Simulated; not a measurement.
How long does r²SCAN take for Be2RhPd?

The system is a crystal of composition Be2RhPd. A relaxation of cell and atoms at the r²SCAN level (4 atoms, 14×14×14 k mesh) finished in 34 s, on 1 thread of an Intel Xeon Platinum 8375C (Ice Lake). Every run below took under a minute.

Starting cell: 4 atoms, space group Fm-3m, edges of 3.938 Å, angles of 60°, 10.80 Å³ per atom. Relaxations of cell and atoms, run with an electronic-structure code. Settings: a 14×14×14 k mesh; no spin polarisation.

Method  Basis        Relaxed volume (Å³/atom)  Gap (eV)  Wall time  Hardware
PBE     PAW, 420 eV  10.95                     none      12 s       1 thread, Intel Xeon 6975P-C (Granite Rapids)
r²SCAN  PAW, 500 eV  10.76                     none      34 s       1 thread, Intel Xeon Platinum 8375C (Ice Lake)

No cost ratio is given, since the runs differ in hardware and settings.

The r²SCAN run was launched with:
    dft run input.yaml --threads 1 --pin off --max-ram 2560MiB --backend cpu --events-out ev --progress --plain --runs-dir out

Each time is the wall time of a single run on a host shared with other jobs, which makes it rough. The times of the program are those of a development build of December 2026. Results belong to these settings; their convergence is not shown here.
